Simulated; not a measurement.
# Si2HOF at 2 levels of theory: results, times and hardware

Si2HOF has 5 atoms, and is taken here as neutral and with spin multiplicity 3, which need not be its ground state. A run at the PBE0/def2-TZVPD level (175 basis functions) took 12 s, on 1 thread of an Intel Xeon at 2.7 GHz. Every run below took under a minute.

Neighbour distances: Si–F 1.63 Å, Si–O 1.66 to 1.67 Å, Si–H 1.54 Å. Single point, computed with an electronic-structure code. Settings: def2-TZVPD (175 functions); unrestricted. PBE0 took 12 s on 1 thread of an Intel Xeon at 2.7 GHz. Result: energy −754.33484 hartree.

Another geometry was used too. Neighbour distances: Si–F 1.65 Å, Si–O 1.60 to 1.64 Å, Si–H 1.49 Å. Single point, run with an electronic-structure code. Settings: def2-SVP (69 functions); unrestricted; no search from other starts. r²SCAN-D4 took 2.8 s on 1 thread of an Intel Xeon at 2.7 GHz. Result: energy −754.18851 hartree.

The PBE0/def2-TZVPD run was launched with `dft run input.yaml --threads 1 --pin off --max-ram 2610MiB --events-out events.jsonl --progress --plain --runs-dir runs`.

Times are wall-clock times, each measured once on a host shared with other jobs, which makes it rough. The program was a development build of December 2026, and later builds may differ in speed. Unless noted, its times include a search for a lower state from other starts. The results hold for the settings shown, and need not be converged.
